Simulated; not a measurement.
# What PBE and CCSD(T) cost for Au2Ge

Au2Ge has 3 atoms, and is taken here with a charge of −1 and with spin multiplicity 2. A run at the CCSD(T)/def2-SVPD level (108 basis functions) took 30 s, on 4 threads of an AMD EPYC 7B13 (Zen 3), building on an earlier run. Every run below took under a minute.

Neighbour distances: Au–Au 2.62 Å, Au–Ge 2.35 Å. Single points, run with an electronic-structure code. Settings: unrestricted; no search from other starts; core potential; started from an earlier run. Each one ran with 4 threads of an AMD EPYC 7B13 (Zen 3).
- LDA (def2-TZVPD, 140 functions): 4.0 s; energy −2345.05014 hartree
- PBE-D4 (def2-TZVPD, 140 functions; also forces): 11 s; energy −2348.35561 hartree
- r²SCAN-D4 (def2-TZVPD, 140 functions): 15 s; energy −2348.68287 hartree
- PBE0-D4 (def2-TZVPD, 140 functions): 20 s; energy −2348.29740 hartree
- PBE-QIDH (def2-TZVPD, 140 functions; 9 frozen orbitals): 14 s; energy −2347.58218 hartree
- CCSD(T) (def2-SVPD, 108 functions; 9 frozen orbitals): 30 s; energy −2345.68019 hartree, correlation energy −0.95397 hartree

No ratio to PBE-D4/def2-TZVPD is drawn for the higher levels, since the runs differ in settings. The highest filled level lies above zero in at least one run, where the extra charge is then held only by the finite basis. ⟨S²⟩ of the unrestricted determinant reaches 1.33, against 0.75 for a pure spin state. The T1 diagnostic reaches 0.052, so coupled cluster is less dependable here than usual.

The CCSD(T)/def2-SVPD run was launched with `dft run in.yaml --threads 4 --pin off --events-out ev --progress --plain --max-ram 3916MiB`.

Each time is the wall time of a single run on a shared host, where other jobs can slow it. The program was a development build of December 2026, and later builds may differ in speed. The results hold for the settings shown, and need not be converged.
